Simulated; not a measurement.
# What PBE and PBE0 cost for CoSi3

CoSi3 has 4 atoms, and is taken here with a charge of −1 and with spin multiplicity 1. A run at the PBE0-D4/def2-TZVPD level (177 basis functions) took 4.5 s, on 4 threads of an Arm Neoverse V1, building on an earlier run.

Neighbour distances: Co–Si 2.15 to 2.42 Å, Si–Si 2.26 Å. Single points, run with an electronic-structure code. Settings: def2-TZVPD (177 functions); no search from other starts; started from an earlier run. Each run used 4 threads of an Arm Neoverse V1.

| Method | Energy (hartree) | HOMO–LUMO gap (eV) | Wall time |
| --- | --- | --- | --- |
| PBE-D4 | −2250.66290 | 0.36 | 1.8 s |
| r²SCAN-D4 | −2251.19496 | 0.69 | 4.4 s |
| PBE0-D4 | −2250.65000 | 2.42 | 4.5 s |

No ratio to PBE-D4 is drawn for r²SCAN-D4 or PBE0-D4, because of a start from an earlier run. The highest filled level lies above zero in at least one run, where the extra charge is then held only by the finite basis.

The PBE0-D4 run was launched with `dft run in.yaml --threads 4 --pin off --events-out ev --progress --plain --max-ram 3916MiB`.

Times are wall-clock times, each measured once on a host shared with other jobs, which makes it rough. The times of the program are those of a development build of December 2026. Results belong to these settings; their convergence is not shown here.
